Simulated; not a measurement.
# How long does CCSD(T) take for HS2OI?

HS2OI (SMILES O=S(S)I) has 5 atoms, and is taken here as neutral and with spin multiplicity 1. A run at the CCSD(T)/def2-TZVP level (161 basis functions) finished in 41 s, on 2 threads of an AMD EPYC 9R14 (Zen 4). Every run below took under a minute.

Neighbour distances: S–I 2.62 Å, S–S 2.18 Å, S–O 1.48 Å, S–H 1.36 Å. Single points, computed with an electronic-structure code. Settings: core potential. Each one ran with 2 threads of an AMD EPYC 9R14 (Zen 4).

| Method | Basis | Energy (hartree) | Correlation energy (hartree) | HOMO–LUMO gap (eV) | Dipole (D) | Wall time | Notes |
| --- | --- | --- | --- | --- | --- | --- | --- |
| PBE0 | def2-TZVPD (200 functions) | −1169.62134 | – | 4.03 | 1.54 | 4.8 s | also forces |
| CCSD(T) | def2-TZVP (161 functions) | −1168.30315 | −1.13314 | – | – | 41 s | 15 frozen orbitals |

No ratio is drawn from the two times, since the runs differ in settings.

Another geometry was used too. Neighbour distances: S–I 2.47 Å, S–S 2.14 Å, S–O 1.44 Å, S–H 1.33 Å. Single point, computed with an electronic-structure code. Settings: def2-SVP (81 functions); no search from other starts; core potential. r²SCAN-D4 took 0.88 s on 2 threads of an AMD EPYC 9R14 (Zen 4). Result: energy −1169.58866 hartree.

The CCSD(T)/def2-TZVP run was launched with `dft run input.yaml --threads 2 --pin off --max-ram 4350MiB --events-out events.jsonl --progress --plain --runs-dir runs`.

Times are wall-clock times, each measured once on a shared host, where other jobs can slow it. The times of the program are those of a development build of December 2026. Unless noted, its times include a search for a lower state from other starts. The results hold for the settings shown, and need not be converged.
